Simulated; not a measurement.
C11H14: results and run times by method

C11H14 (SMILES CC1(C)CCc2ccccc21) has 25 atoms, and is taken here as neutral and with spin multiplicity 1. A run at the CCSD(T)/def2-TZVPP level (537 basis functions) took 83 s, on one NVIDIA H100 GPU and 4 threads of an AMD EPYC 7R13 (Zen 3). Every run below took under five minutes.

Neighbour distances: C–C 1.38 to 1.54 Å, C–H 1.08 to 1.10 Å. Single points, run with an electronic-structure code. Each one ran with one NVIDIA H100 GPU and 4 threads of an AMD EPYC 7R13 (Zen 3).

Method      Basis                        Energy (hartree)  Correlation energy (hartree)  HOMO–LUMO gap (eV)  Dipole (D)  Wall time  Notes
LDA         def2-TZVPP (537 functions)   −423.78984        –                             4.64                –           3.6 s
revPBE-D4   def2-TZVPP (537 functions)   −427.72474        –                             4.72                –           6.5 s
B97M-V      def2-TZVPP (537 functions)   −427.80087        –                             5.08                –           4.8 s
r²SCAN-D4   def2-TZVPP (537 functions)   −427.52001        –                             5.04                0.63        5.0 s      also forces
HSE06-D4    def2-TZVPP (537 functions)   −427.24681        –                             5.79                –           8.5 s
PBE0-D4     def2-TZVPP (537 functions)   −427.27420        –                             6.56                –           3.5 s
r²SCANh-D4  def2-TZVPP (537 functions)   −427.50480        –                             5.73                –           6.0 s
PBE-QIDH    def2-TZVPP (537 functions)   −427.19002        –                             –                   –           6.0 s      11 frozen orbitals
MP2         def2-QZVPP (1047 functions)  −426.80111        −1.91900                      –                   –           20 s       11 frozen orbitals
RPA@PBE     def2-TZVPP (537 functions)   −427.68030        −2.91114                      –                   –           6.5 s      11 frozen orbitals
CCSD(T)     def2-TZVPP (537 functions)   −426.82155        −1.95748                      –                   –           83 s       11 frozen orbitals

No ratio to LDA/def2-TZVPP is drawn for the higher levels, because of different settings or a GPU on a shared host.

The CCSD(T)/def2-TZVPP run was launched with:
    dft run in.yaml --threads 4 --pin off --events-out ev --progress --plain --max-ram 66560MiB --backend cuda --devices 0, --max-vram 37GiB

Times are wall-clock times, each measured once on a host shared with other jobs, which makes it rough. Other jobs may have used the GPU too. The times of the program are those of a development build of December 2026. Unless noted, its times include a search for a lower state from other starts. The results hold for the settings shown, and need not be converged.
